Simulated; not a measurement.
GaBH2O: results and run times by method

GaBH2O has 5 atoms, and is taken here as neutral and with spin multiplicity 1. A run at the CCSD(T)/def2-TZVPP level (138 basis functions) finished in 20 s, on 2 threads of an Intel Xeon Platinum 8488C (Sapphire Rapids). Every run below took under a minute.

Neighbour distances: Ga–O 1.82 Å, B–O 1.33 Å, B–H 1.21 Å. Single points, computed with an electronic-structure code. Each one ran with 2 threads of an Intel Xeon Platinum 8488C (Sapphire Rapids).

Method      Basis                       Energy (hartree)  Correlation energy (hartree)  HOMO–LUMO gap (eV)  Dipole (D)  Wall time  Notes
LDA         def2-TZVPP (138 functions)  −2022.37243       –                             3.63                –           0.75 s
BLYP-D4     def2-TZVPP (138 functions)  −2026.30098       –                             3.76                –           1.5 s
B97M-V      def2-TZVPP (138 functions)  −2025.85137       –                             4.21                –           4.2 s
r²SCAN-D4   def2-TZVPP (138 functions)  −2026.16590       –                             4.27                1.94        3.1 s      also forces
HSE06-D4    def2-TZVPP (138 functions)  −2025.85704       –                             5.13                –           2.1 s
PBE0-D4     def2-TZVPP (138 functions)  −2025.86296       –                             5.90                –           1.7 s
r²SCANh-D4  def2-TZVPP (138 functions)  −2026.14945       –                             5.05                –           3.2 s
PBE-QIDH    def2-TZVPP (138 functions)  −2025.50438       –                             –                   –           4.2 s      11 frozen orbitals
MP2         def2-QZVPP (263 functions)  −2024.93191       −0.80855                      –                   –           14 s       11 frozen orbitals
RPA@PBE     def2-TZVPP (138 functions)  −2024.88190       −0.85400                      –                   –           3.2 s      11 frozen orbitals
CCSD(T)     def2-TZVPP (138 functions)  −2024.64626       −0.56803                      –                   –           20 s       11 frozen orbitals

At the same numerical settings on the same kind of machine, PBE-QIDH/def2-TZVPP took about 2.8 times as long as BLYP-D4/def2-TZVPP, RPA@PBE/def2-TZVPP about 2.1 times and CCSD(T)/def2-TZVPP about 13 times. No ratio to BLYP-D4/def2-TZVPP is drawn for r²SCAN-D4/def2-TZVPP or MP2/def2-QZVPP, since the runs differ in settings.

The CCSD(T)/def2-TZVPP run was launched with:
    dft run in.yaml --threads 2 --pin off --events-out ev --progress --plain --max-ram 4352MiB

Times are wall-clock times, each measured once on a host shared with other jobs, which makes it rough. The times of the program are those of a development build of December 2026. Unless noted, its times include a search for a lower state from other starts. The results hold for the settings shown, and need not be converged.
